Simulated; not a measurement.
# Timings for Mn2NH: PBE and r²SCAN

The system is a crystal of composition Mn2NH. A run at the r²SCAN level (8 atoms, 12×12×12 k mesh) finished in 5.4 min, on 1 thread of an Intel Xeon Platinum 8259CL (Cascade Lake). Every run below took under ten minutes.

Cell: 8 atoms, space group I4_1/amd, edges of 4.888 Å, angles of 132.7°, 132.7° and 69.2°, 7.75 Å³ per atom. Single points with forces, stress and populations, run with an electronic-structure code. Settings: a 12×12×12 k mesh; spin-polarised. Each one ran with 1 thread of an Intel Xeon Platinum 8259CL (Cascade Lake).

| Method | Basis | Gap (eV) | Pressure (GPa) | Largest force (eV/Å) | Net moment (μB) | Wall time | Notes |
| --- | --- | --- | --- | --- | --- | --- | --- |
| PBE | PAW, 420 eV | none | 0.0 | 0.004 | 8.39 | 6.6 min | also bands on a path, DOS, Bader charges and fields on a grid |
| r²SCAN | PAW, 500 eV | none | 10.7 | 0.220 | 11.17 | 5.4 min |  |

No ratio is drawn from the two times, since the runs differ in settings.

The r²SCAN run was launched with `dft run input.yaml --threads 1 --pin off --max-ram 2560MiB --backend cpu --events-out ev --progress --plain --runs-dir out`.

Times are wall-clock times, each measured once on a shared host, where other jobs can slow it. The times of the program are those of a development build of December 2026. With spin, its times can include a search for a lower state. Some runs may not have reached the lowest state. The results hold for the settings shown, and need not be converged.
